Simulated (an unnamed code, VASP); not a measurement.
# How long does r²SCAN take for MgB2C2?

The system is a crystal of composition MgB2C2. A relaxation of cell and atoms at the r²SCAN+rVV10 level (10 atoms, 6×6×6 k mesh) finished in 47 min in VASP, with 1 MPI rank on an AMD EPYC (Zen 5).

Starting cell: 10 atoms, space group I4_1/amd, edges of 5.398 Å, angles of 124.9°, 124.9° and 81.7°, 10.17 Å³ per atom. Relaxation of cell and atoms, run with VASP 6.6.1. Settings: plane waves to 660 eV with PAW (B, C, Mg); a 6×6×6 k mesh; no spin polarisation. r²SCAN+rVV10 took 47 min with 1 MPI rank on an AMD EPYC (Zen 5). Result: relaxed volume 10.18 Å³/atom, gap 0.58 eV.

The time of r²SCAN+rVV10 includes a first relaxation with PBE, which took 4.3 min.

Starting cell: 10 atoms, space group I4_1/amd, edges of 5.313 Å, angles of 127.5°, 127.5° and 77.5°, 9.16 Å³ per atom. Relaxation of cell and atoms, run with the unnamed code. Further output: fields on a grid. Settings: plane waves to 420 eV with PAW; a 6×6×6 k mesh; no spin polarisation; PBEsol. Result: relaxed volume 10.17 Å³/atom, gap 0.20 eV.

Each step of the r²SCAN+rVV10 run was launched with `mpirun -np 1 vasp_std > vasp.out`.

Each time is the wall time of a single run on a host shared with other jobs, which makes it rough. Gaps are read on the k mesh, which can miss the band edges. The results hold for the settings shown, and need not be converged.
